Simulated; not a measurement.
# The cost of calculations on CH5NOSSi

CH5NOSSi (SMILES C=N[SiH](O)S) has 10 atoms, and is taken here as neutral and with spin multiplicity 1. A run at the CCSD(T)/def2-TZVPP level (247 basis functions) finished in 2.1 min, on 4 threads of an Arm Neoverse V1.

Neighbour distances include: Si–S 2.13 Å, Si–O 1.63 Å, Si–N 1.73 Å, C–N 1.26 Å. Single points, run with an electronic-structure code. Each run used 4 threads of an Arm Neoverse V1.

| Method | Basis | Energy (hartree) | Correlation energy (hartree) | HOMO–LUMO gap (eV) | Dipole (D) | Wall time | Notes |
| --- | --- | --- | --- | --- | --- | --- | --- |
| LDA | def2-TZVPP (247 functions) | −855.05755 | – | 3.51 | – | 3.4 s |  |
| revPBE-D4 | def2-TZVPP (247 functions) | −858.78527 | – | 3.72 | – | 3.2 s |  |
| B97M-V | def2-TZVPP (247 functions) | −858.74411 | – | 4.43 | – | 10 s |  |
| r²SCAN-D4 | def2-TZVPP (247 functions) | −858.80802 | – | 4.17 | 0.93 | 5.5 s | also forces |
| HSE06-D4 | def2-TZVPP (247 functions) | −858.47928 | – | 5.40 | – | 3.3 s |  |
| LC-ωPBE | def2-TZVPP (247 functions) | −858.63429 | – | 11.38 | – | 2.4 s |  |
| PBE0-D4 | def2-TZVPP (247 functions) | −858.50201 | – | 6.19 | – | 6.0 s |  |
| PBE-QIDH | def2-TZVPP (247 functions) | −858.30217 | – | – | – | 5.5 s | 13 frozen orbitals |
| MP2 | def2-QZVPP (461 functions) | −857.73188 | −0.96261 | – | – | 20 s | 13 frozen orbitals |
| RPA@PBE | def2-TZVPP (247 functions) | −858.13155 | −1.45424 | – | – | 4.5 s | 13 frozen orbitals |
| CCSD(T) | def2-TZVPP (247 functions) | −857.71396 | −0.97341 | – | – | 2.1 min | 13 frozen orbitals |

On like hardware and at like settings, PBE-QIDH/def2-TZVPP took about 0.55 times as long as B97M-V/def2-TZVPP, RPA@PBE/def2-TZVPP about 0.45 times and CCSD(T)/def2-TZVPP about 12 times. A ratio under one can come from fewer iterations or a quieter host. No ratio to B97M-V/def2-TZVPP is drawn for PBE0-D4/def2-TZVPP or MP2/def2-QZVPP, because of different settings or possibly different loads on the hosts.

The CCSD(T)/def2-TZVPP run was launched with `dft run in.yaml --threads 4 --pin off --events-out ev --progress --plain --max-ram 10444MiB`.

Times are wall-clock times, each measured once on a host shared with other jobs, which makes it rough. The program was a development build of December 2026, and later builds may differ in speed. Unless noted, its times include a search for a lower state from other starts. Results belong to these settings; their convergence is not shown here.
